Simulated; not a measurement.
Timings for C3H6AlFO: HF and r²SCAN

C3H6AlFO has 12 atoms, and is taken here as neutral and with spin multiplicity 1. A run at the r²SCAN-D4/def2-SVP level (118 basis functions) took 2.5 s, on 2 threads of an Arm Neoverse V1. Every run below took under ten seconds.

Neighbour distances include: Al–O 1.72 Å, Al–C 1.98 Å, C–F 1.39 Å, C–O 1.33 Å. Single points, computed with an electronic-structure code. Hardware for each run: 2 threads of an Arm Neoverse V1.

Method     Basis                     Energy (hartree)  HOMO–LUMO gap (eV)  Wall time  Notes
r²SCAN-D4  def2-SVP (118 functions)  −534.96893        5.31                2.5 s      no search from other starts
HF         STO-3G (40 functions)     −526.63757        –                   0.20 s

No cost ratio is given, since the runs differ in settings.

The r²SCAN-D4/def2-SVP run was launched with:
    dft run input.yaml --threads 2 --pin off --max-ram 5220MiB --events-out events.jsonl --progress --plain --runs-dir runs

Each time is the wall time of a single run on a shared host, where other jobs can slow it. The times of the program are those of a development build of December 2026. Unless noted, its times include a search for a lower state from other starts. The results hold for the settings shown, and need not be converged.
